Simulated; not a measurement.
# AlC28H36: results and run times by method

The system is a periodic cell of composition AlC28H36. A run at the HSE06 level (65 atoms, 1×1×1 k mesh) needed 1.8 min, on one NVIDIA H100 GPU and 2 threads of an AMD EPYC 7R13 (Zen 3). Every run below took under five minutes.

Cell: 65 atoms, edges of 18.000 Å, angles of 90°. Single point with forces, populations and analysis of states, run with an electronic-structure code. Settings: plane waves to 420 eV with PAW; a 1×1×1 k mesh; spin-polarised. HSE06 took 1.8 min on one NVIDIA H100 GPU and 2 threads of an AMD EPYC 7R13 (Zen 3). Result: gap 0.75 eV, largest force 0.445 eV/Å, net moment 1.00 μB.

Starting cell: 65 atoms, edges of 18.000 Å, angles of 90°. Its atoms' positions may differ from those above. Relaxation of the atoms, run with an electronic-structure code. Further output: populations. Settings: plane waves to 420 eV with PAW; a 1×1×1 k mesh; spin-polarised. PBEsol took 55 s on one NVIDIA H100 GPU and 2 threads of an AMD EPYC 7R13 (Zen 3). Result: gap 0.25 eV, net moment 1.00 μB.

The HSE06 run was launched with `dft run in.yaml --threads 2 --pin off --max-ram 20900MiB --runs-dir r --events-out ev --progress --plain --backend cuda --devices 0, --max-vram 18GiB`.

Each time is the wall time of a single run on a shared host, where other jobs can slow it. Other jobs may have used the GPU too. The program was a development build of December 2026, and later builds may differ in speed. With spin, its times can include a search for a lower state. Gaps lie between the cell's highest filled and lowest empty level on the k mesh. Results belong to these settings; their convergence is not shown here.
